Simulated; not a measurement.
# Timings for BNH3F: PBE and PBE0

BNH3F has 6 atoms, and is taken here as neutral and with spin multiplicity 1. A geometry optimisation at the PBE0/def2-SVP level (57 basis functions) needed 11 s, on 1 thread of an Arm Neoverse V1. Every run below took under a minute.

Neighbour distances at the start: B–F 1.27 Å, N–H 1.02 to 1.03 Å. No bond of normal length joins BF and NH3, which come within 2.39 Å. Geometry optimisation, computed with an electronic-structure code. Settings: def2-SVP (57 functions). PBE0 took 11 s on 1 thread of an Arm Neoverse V1. Result: energy −180.87210 hartree, dipole 1.80 D.

Neighbour distances at the start: B–F 1.28 Å, N–H 1.03 to 1.04 Å. No bond of normal length joins BF and NH3, which come within 2.39 Å. Geometry optimisation, run with an electronic-structure code. Settings: def2-SVP (57 functions). PBE-D4 took 9.0 s on 1 thread of an Arm Neoverse V2. Result: energy −180.86591 hartree, dipole 1.73 D.

The PBE0 run was launched with `dft run input.yaml --threads 1 --pin off --max-ram 2048MiB --backend cpu --events-out ev --progress --plain --runs-dir out`.

Each time is the wall time of a single run on a host shared with other jobs, which makes it rough. The times of the program are those of a development build of December 2026. Unless noted, its times include a search for a lower state from other starts. Results belong to these settings; their convergence is not shown here.
